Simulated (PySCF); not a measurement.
What HCTH407 and PBE0 cost for C4H9N3Si

C4H9N3Si (SMILES C=N[Si](C)(N)CC#N) has 17 atoms, and is taken here as neutral and with spin multiplicity 1. An NMR calculation at the PBE0/pcSseg-1 level (188 basis functions) needed 28 s in PySCF, on 1 thread of an Arm Neoverse V1. Every run below took under a minute.

Neighbour distances include: Si–N 1.73 to 1.74 Å, Si–C 1.90 to 1.92 Å, C–N 1.15 to 1.25 Å, C–C 1.42 Å. NMR calculations, computed with PySCF 2.14.0 (with in-house routines). Settings: density fitting. Each one ran with 1 thread of an Arm Neoverse V1.

Method   Basis                     Mean C shielding (ppm)  Mean H shielding (ppm)  HOMO–LUMO gap (eV)  Wall time  Notes
HCTH407  pcSseg-1 (188 functions)  114.5                   29.13                   3.66                47 s       also field gradients and a triplet excitation
OLYP     pcSseg-0 (94 functions)   117.5                   30.73                   3.60                17 s
PBE0     pcSseg-1 (188 functions)  113.8                   29.16                   6.09                28 s

No ratio to HCTH407/pcSseg-1 is drawn for PBE0/pcSseg-1, since the runs differ in settings.

Each time is the wall time of a single run on a shared host, where other jobs can slow it. The results hold for the settings shown, and need not be converged.
